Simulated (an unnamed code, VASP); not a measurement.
# Timings for CrAgSe2: PBE, HSE06 and more

The system is a crystal of composition CrAgSe2. A run at the HSE06 level (4 atoms, 6×6×6 k mesh) took 3.5 min in the unnamed code, on 4 threads of an Arm Neoverse V2.

Cell: 4 atoms, space group R3m, edges of 7.354 Å, angles of 29.6°, 21.44 Å³ per atom. Single points with forces, stress and populations, run with the unnamed code. Settings: spin-polarised. Hardware for each run: 4 threads of an Arm Neoverse V2.

| Method | Basis | k mesh | Gap (eV) | Pressure (GPa) | Largest force (eV/Å) | Net moment (μB) | Wall time | Notes |
| --- | --- | --- | --- | --- | --- | --- | --- | --- |
| PBE | PAW, 420 eV | 10×10×10 | 0.36 | 0.0 | 0.002 | 3.00 | 24 s |  |
| r²SCAN | PAW, 500 eV | 10×10×10 | 0.60 | −0.6 | 0.139 | 3.00 | 76 s | also fields on a grid |
| HSE06 | PAW, 420 eV | 6×6×6 | 1.08 | −0.3 | 0.040 | 3.00 | 3.5 min | also fields on a grid |

No ratio to PBE is drawn for r²SCAN or HSE06, since the runs differ in settings.

Starting cell: 4 atoms, space group R3m, edges of 7.389 Å, angles of 28.9°, 20.77 Å³ per atom. Relaxations of cell and atoms, computed with VASP 6.6.1. Further output: populations. Settings: a 6×6×6 k mesh; spin-polarised. Each run used 1 MPI rank on an Intel Xeon.

| Method | Basis | Relaxed volume (Å³/atom) | Gap (eV) | Net moment (μB) |
| --- | --- | --- | --- | --- |
| PBEsol | PAW (Ag, Cr_pv, Se), 500 eV | 20.23 | 0.41 | 3.00 |
| r²SCAN | PAW (Ag, Cr_pv, Se), 550 eV | 21.20 | 0.63 | 3.00 |

The HSE06 run was launched with `dft run input.yaml --threads 4 --pin off --max-ram 7168MiB --backend cpu --events-out ev --progress --plain --runs-dir out`.

Times are wall-clock times, each measured once on a host shared with other jobs, which makes it rough. The unnamed code was a development build of December 2026, and later builds may differ in speed. With spin, its times can include a search for a lower state. Gaps are read on the k mesh, which can miss the band edges. Results belong to these settings; their convergence is not shown here.
